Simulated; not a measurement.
# What r²SCAN and CCSD(T) cost for C3H9BrGe

C3H9BrGe (SMILES C[CH]([GeH3])CBr) has 14 atoms, and is taken here as neutral and with spin multiplicity 1. A run at the CCSD(T)/def2-SVP level (151 basis functions) finished in 41 s, on 4 threads of an Arm Neoverse V1. Every run below took under a minute.

Neighbour distances include: C–Br 1.98 Å, Ge–C 2.00 Å, C–C 1.52 to 1.53 Å, Ge–H 1.55 Å. Single points, run with an electronic-structure code. Hardware for each run: 4 threads of an Arm Neoverse V1.
- MP2 (def2-TZVPP, 315 functions; 21 frozen orbitals): 9.6 s; energy −4767.73415 hartree, correlation energy −1.07534 hartree
- CCSD(T) (def2-SVP, 151 functions; 21 frozen orbitals): 41 s; energy −4766.93384 hartree, correlation energy −0.98245 hartree

No cost ratio is given, since the runs differ in settings.

Another geometry was used too. Neighbour distances include: C–Br 1.95 Å, Ge–C 2.00 Å, C–C 1.51 to 1.52 Å, Ge–H 1.49 to 1.50 Å. Single point, computed with an electronic-structure code. Settings: def2-SVP (151 functions); no search from other starts. r²SCAN-D4 took 2.2 s on 4 threads of an Arm Neoverse V1. Result: energy −4770.13578 hartree.

The CCSD(T)/def2-SVP run was launched with `dft run input.yaml --threads 4 --pin off --max-ram 7830MiB --events-out events.jsonl --progress --plain --runs-dir runs`.

Each time is the wall time of a single run on a host shared with other jobs, which makes it rough. The program was a development build of December 2026, and later builds may differ in speed. Unless noted, its times include a search for a lower state from other starts. The results hold for the settings shown, and need not be converged.
